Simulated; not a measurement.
The cost of calculations on Zn2TeO

The system is a crystal of composition Zn2TeO. A run at the HSE06 level (4 atoms, 6×6×2 k mesh) needed 47 s, on 4 threads of an Arm Neoverse N1. Every run below took under five minutes.

Cell: 4 atoms, space group P3m1, edges of 3.787, 3.787 and 6.269 Å, angles of 90°, 90° and 120°, 19.47 Å³ per atom. Single points with forces and stress, computed with an electronic-structure code. Settings: no spin polarisation.

Method  Basis        k mesh   Gap (eV)  Pressure (GPa)  Largest force (eV/Å)  Wall time  Hardware                    Notes
PBE     PAW, 420 eV  12×12×4  none      2.7             0.189                 25 s       2 threads, Arm Neoverse N1  also bands on a path
r²SCAN  PAW, 500 eV  6×6×4    none      0.0             0.025                 6.5 s      4 threads, Arm Neoverse N1
HSE06   PAW, 420 eV  6×6×2    none      0.8             0.100                 47 s       4 threads, Arm Neoverse N1

No ratio to PBE is drawn for r²SCAN or HSE06, since the runs differ in hardware and settings.

Starting cell: 4 atoms, space group P3m1, edges of 3.818, 3.818 and 6.391 Å, angles of 90°, 90° and 120°, 20.17 Å³ per atom. Relaxation of cell and atoms, computed with an electronic-structure code. Settings: plane waves to 500 eV with PAW; a 12×12×4 k mesh; no spin polarisation. r²SCAN took 2.7 min on 2 threads of an Arm Neoverse N1. Result: relaxed volume 19.47 Å³/atom, no gap.

The HSE06 run was launched with:
    dft run input.yaml --threads 4 --pin off --max-ram 3686MiB --backend cpu --events-out ev --progress --plain --runs-dir out

Times are wall-clock times, each measured once on a host shared with other jobs, which makes it rough. The times of the program are those of a development build of December 2026. The 6×6×2 mesh is coarse, and a denser one would cost more. Results belong to these settings; their convergence is not shown here.
